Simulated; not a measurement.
# BeH2: results and run times by method

The system is a crystal of composition BeH2. A run at the r²SCAN level (12 atoms, 6×6×6 k mesh) finished in 72 s, on 1 thread of an Intel Xeon Platinum 8488C (Sapphire Rapids). Every run below took under five minutes.

Cell: 12 atoms, space group P4_1, edges of 5.172, 5.172 and 4.054 Å, angles of 90°, 9.04 Å³ per atom. Single points with forces, stress, bands on a path, DOS, populations and fields on a grid, run with an electronic-structure code. Settings: a 6×6×6 k mesh; no spin polarisation. Each one ran with 1 thread of an Intel Xeon Platinum 8488C (Sapphire Rapids).

| Method | Basis | Gap (eV) | Pressure (GPa) | Largest force (eV/Å) | Wall time |
| --- | --- | --- | --- | --- | --- |
| PBE | PAW, 420 eV | 5.96 | 0.0 | 0.011 | 39 s |
| r²SCAN | PAW, 500 eV | 6.43 | −0.8 | 0.063 | 72 s |

No cost ratio is given, since the runs differ in settings.

The r²SCAN run was launched with `dft run input.yaml --threads 1 --pin off --max-ram 2560MiB --backend cpu --events-out ev --progress --plain --runs-dir out`.

Times are wall-clock times, each measured once on a host shared with other jobs, which makes it rough. The times of the program are those of a development build of December 2026. Gaps are read on the k mesh, which can miss the band edges. Results belong to these settings; their convergence is not shown here.
